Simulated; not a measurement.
# Li6Cl5 at 9 levels of theory: results, times and hardware

Li6Cl5 has 11 atoms, and is taken here as neutral and with spin multiplicity 2. A run at the CCSD(T)/def2-SVP level (144 basis functions) finished in 1.7 min, on 4 threads of an Arm Neoverse V2, building on an earlier run. Every run below took under five minutes.

Neighbour distances: Li–Cl 2.26 to 2.38 Å, Li–Li 2.93 to 2.97 Å. Single points, run with an electronic-structure code. Settings: unrestricted; no search from other starts. Each run used 4 threads of an Arm Neoverse V2.

| Method | Basis | Energy (hartree) | Correlation energy (hartree) | Dipole (D) | Wall time | Notes |
| --- | --- | --- | --- | --- | --- | --- |
| PBE-D4 | def2-TZVP (269 functions) | −2345.75456 | – | 0.78 | 8.5 s | started from an earlier run; also forces |
| r²SCAN-D4 | def2-TZVP (269 functions) | −2346.66580 | – | – | 17 s | started from an earlier run |
| HF | STO-3G (75 functions) | −2317.81441 | – | – | 0.55 s |  |
| BHLYP-D4 | def2-TZVP (269 functions) | −2346.85659 | – | – | 22 s | started from an earlier run |
| CAM-B3LYP-D4 | def2-TZVP (269 functions) | −2346.85346 | – | – | 13 s | started from an earlier run |
| PBE0-D4 | def2-TZVP (269 functions) | −2345.97304 | – | – | 17 s | started from an earlier run |
| B2PLYP | def2-TZVP (269 functions) | −2346.14983 | – | – | 16 s | 25 frozen orbitals; started from an earlier run |
| MP2 | def2-TZVP (269 functions) | −2344.12045 | −1.19419 | – | 9.0 s | 25 frozen orbitals; started from an earlier run |
| CCSD(T) | def2-SVP (144 functions) | −2342.96449 | −0.80990 | – | 1.7 min | 25 frozen orbitals; started from an earlier run |

No ratio to PBE-D4/def2-TZVP is drawn for the higher levels, since the runs differ in settings.

The CCSD(T)/def2-SVP run was launched with `dft run in.yaml --threads 4 --pin off --events-out ev --progress --plain --max-ram 4787MiB`.

Each time is the wall time of a single run on a host shared with other jobs, which makes it rough. The program was a development build of December 2026, and later builds may differ in speed. Results belong to these settings; their convergence is not shown here.
